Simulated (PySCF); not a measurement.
# C3H4Cl3N: results and run times by method

C3H4Cl3N (SMILES [H]N=C(C)C(Cl)(Cl)Cl) has 11 atoms, and is taken here as neutral and with spin multiplicity 1. An NMR calculation at the PBE0/pcSseg-1 level (160 basis functions) needed 20 s in PySCF, on 1 thread of an Arm Neoverse V1.

Neighbour distances include: C–Cl 1.76 to 1.79 Å, C–N 1.25 Å, C–C 1.50 to 1.51 Å, N–H 1.02 Å. NMR calculations, run with PySCF 2.14.0 (with in-house routines). Settings: density fitting. Each one ran with 1 thread of an Arm Neoverse V1.
- HCTH407 (6-31++G**, 162 functions): 31 s; mean C shielding 92.6 ppm, mean H shielding 27.19 ppm, HOMO–LUMO gap 4.22 eV
- PBE0 (pcSseg-1, 160 functions; also field gradients): 20 s; mean C shielding 79.5 ppm, mean H shielding 27.03 ppm, HOMO–LUMO gap 6.83 eV
- ωB97X (pcSseg-1, 160 functions): 24 s; mean C shielding 84.6 ppm, mean H shielding 27.20 ppm, HOMO–LUMO gap 11.58 eV

No ratio to HCTH407/6-31++G** is drawn for PBE0/pcSseg-1 or ωB97X/pcSseg-1, since the runs differ in settings.

Times are wall-clock times, each measured once on a host shared with other jobs, which makes it rough. The results hold for the settings shown, and need not be converged.
